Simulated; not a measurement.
# Timings for Ga4N4H4Cl4: PBE, CCSD(T) and more

Ga4N4H4Cl4 has 16 atoms, and is taken here as neutral and with spin multiplicity 1. A run at the CCSD(T)/def2-SVP level (276 basis functions) needed 16 s, on one NVIDIA H100 GPU and 2 threads of an AMD EPYC 7R13 (Zen 3), building on an earlier run. Every run below took under a minute.

Neighbour distances: Ga–Ga 2.85 Å, Ga–Cl 2.16 Å, Ga–N 1.99 Å, N–H 1.03 Å. Single points, computed with an electronic-structure code. Settings: no search from other starts.

| Method | Basis | Energy (hartree) | Correlation energy (hartree) | HOMO–LUMO gap (eV) | Wall time | Hardware | Notes |
| --- | --- | --- | --- | --- | --- | --- | --- |
| PBE-D4 | def2-SVP (276 functions) | −9758.27444 | – | 4.48 | 5.5 s | 1 × NVIDIA H100 + 2 threads, AMD EPYC 7R13 (Zen 3) | started from an earlier run |
| r²SCAN-D4 | def2-TZVP (488 functions) | −9762.03666 | – | 4.97 | 7.0 s | 1 × NVIDIA H100 + 2 threads, AMD EPYC 7R13 (Zen 3) | density fitting; started from an earlier run; also forces |
| HF | 6-31G (204 functions) | −9750.18724 | – | 12.70 | 13 s | 2 threads, AMD EPYC 7R13 (Zen 3) |  |
| B3LYP-D4 | 6-31G (204 functions) | −9760.94356 | – | 5.90 | 17 s | 2 threads, AMD EPYC 7R13 (Zen 3) |  |
| HSE06-D4 | def2-TZVP (488 functions) | −9760.41567 | – | 5.83 | 5.5 s | 1 × NVIDIA H100 + 2 threads, AMD EPYC 7R13 (Zen 3) | density fitting; started from an earlier run |
| PBE0-D4 | def2-SVP (276 functions) | −9758.60150 | – | 6.69 | 5.5 s | 1 × NVIDIA H100 + 2 threads, AMD EPYC 7R13 (Zen 3) | started from an earlier run |
| MP2 | def2-TZVP (488 functions) | −9754.23730 | −2.46392 | – | 4.4 s | 1 × NVIDIA H100 + 2 threads, AMD EPYC 7R13 (Zen 3) | 60 frozen orbitals; started from an earlier run |
| RPA@PBE | def2-TZVP (488 functions) | −9755.32855 | −3.77788 | – | 7.0 s | 1 × NVIDIA H100 + 2 threads, AMD EPYC 7R13 (Zen 3) | 60 frozen orbitals; started from an earlier run |
| CCSD(T) | def2-SVP (276 functions) | −9752.03364 | −2.12785 | – | 16 s | 1 × NVIDIA H100 + 2 threads, AMD EPYC 7R13 (Zen 3) | 60 frozen orbitals; started from an earlier run |

On like hardware and at like settings, B3LYP-D4/6-31G took about 1.4 times as long as HF/6-31G. No ratio to HF/6-31G is drawn for the other higher levels, since the runs differ in hardware and settings.

The CCSD(T)/def2-SVP run was launched with `dft run in.yaml --threads 2 --pin off --events-out ev --progress --plain --max-ram 32768MiB --backend cuda --devices 0, --max-vram 18GiB`.

Times are wall-clock times, each measured once on a shared host, where other jobs can slow it. Other jobs may have used the GPU too. The times of the program are those of a development build of December 2026. The results hold for the settings shown, and need not be converged.
